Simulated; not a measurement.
The cost of calculations on C4H9Cl2In

C4H9Cl2In has 16 atoms, and is taken here as neutral and with spin multiplicity 1. A run at the RPA@PBE/def2-TZVP level (302 basis functions) needed 16 s, on 4 threads of an Arm Neoverse V1, building on an earlier run. Every run below took under a minute.

Neighbour distances: In–Cl 2.38 Å, In–C 2.19 Å, C–C 1.53 Å, C–H 1.11 to 1.12 Å. Single points, computed with an electronic-structure code. Settings: def2-TZVP (302 functions); no search from other starts; core potential; started from an earlier run. Hardware for each run: 4 threads of an Arm Neoverse V1.

Method     Energy (hartree)  Correlation energy (hartree)  HOMO–LUMO gap (eV)  Dipole (D)  Wall time  Notes
PBE-D4     −1267.99014       –                             4.26                4.91        6.0 s      also forces
r²SCAN-D4  −1268.49303       –                             4.74                –           10 s
HF         −1265.11678       –                             11.77               –           6.0 s
B3LYP-D4   −1268.70381       –                             5.78                –           8.5 s
PBE0-D4    −1268.09080       –                             6.30                –           10 s
B2PLYP     −1267.93931       –                             –                   –           15 s       18 frozen orbitals
MP2        −1266.44952       −1.33273                      –                   –           9.5 s      18 frozen orbitals
RPA@PBE    −1267.17270       −2.14214                      –                   –           16 s       18 frozen orbitals

No ratio to PBE-D4 is drawn for the higher levels, since the runs differ in settings.

The RPA@PBE run was launched with:
    dft run in.yaml --threads 4 --pin off --events-out ev --progress --plain --max-ram 4787MiB

Times are wall-clock times, each measured once on a host shared with other jobs, which makes it rough. The times of the program are those of a development build of December 2026. Results belong to these settings; their convergence is not shown here.
